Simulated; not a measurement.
C2H7BClN: results and run times by method

C2H7BClN (SMILES CNB(C)Cl) has 12 atoms, and is taken here as neutral and with spin multiplicity 1. A run at the CCSD(T)/def2-TZVPP level (264 basis functions) needed 2.5 min, on 4 threads of an Arm Neoverse V2. Every run below took under five minutes.

Neighbour distances include: B–Cl 1.79 Å, C–N 1.44 Å, B–N 1.39 Å, B–C 1.57 Å. Single points, computed with an electronic-structure code. Each run used 4 threads of an Arm Neoverse V2.

Method        Basis                       Energy (hartree)  Correlation energy (hartree)  HOMO–LUMO gap (eV)  Dipole (D)  Wall time  Notes
BLYP-D4       def2-TZVPP (264 functions)  −620.33471        –                             6.13                –           2.1 s
revPBE-D4     def2-TZVPP (264 functions)  −620.29290        –                             6.14                –           2.0 s
B97M-V        def2-TZVPP (264 functions)  −620.28918        –                             6.85                –           9.0 s
r²SCAN-D4     def2-TZVPP (264 functions)  −620.27546        –                             6.72                2.65        4.4 s      also forces
CAM-B3LYP-D4  def2-TZVPP (264 functions)  −620.33623        –                             10.49               –           3.0 s
HSE06-D4      def2-TZVPP (264 functions)  −620.04203        –                             7.64                –           2.9 s
PBE0-D4       def2-TZVPP (264 functions)  −620.06014        –                             8.41                –           2.7 s
B2PLYP        def2-TZVPP (264 functions)  −620.12567        –                             –                   –           4.9 s      9 frozen orbitals
MP2           def2-QZVPP (508 functions)  −619.55702        −0.91740                      –                   –           20 s       9 frozen orbitals
RPA@PBE       def2-TZVPP (264 functions)  −619.98964        −1.41984                      –                   –           5.5 s      9 frozen orbitals
CCSD(T)       def2-TZVPP (264 functions)  −619.56210        −0.94272                      –                   –           2.5 min    9 frozen orbitals

With matching settings and hardware, B2PLYP/def2-TZVPP took about 2.3 times as long as BLYP-D4/def2-TZVPP, RPA@PBE/def2-TZVPP about 2.6 times and CCSD(T)/def2-TZVPP about 72 times. No ratio to BLYP-D4/def2-TZVPP is drawn for r²SCAN-D4/def2-TZVPP or MP2/def2-QZVPP, since the runs differ in settings.

The CCSD(T)/def2-TZVPP run was launched with:
    dft run in.yaml --threads 4 --pin off --events-out ev --progress --plain --max-ram 10444MiB

Times are wall-clock times, each measured once on a host shared with other jobs, which makes it rough. The times of the program are those of a development build of December 2026. Unless noted, its times include a search for a lower state from other starts. Results belong to these settings; their convergence is not shown here.
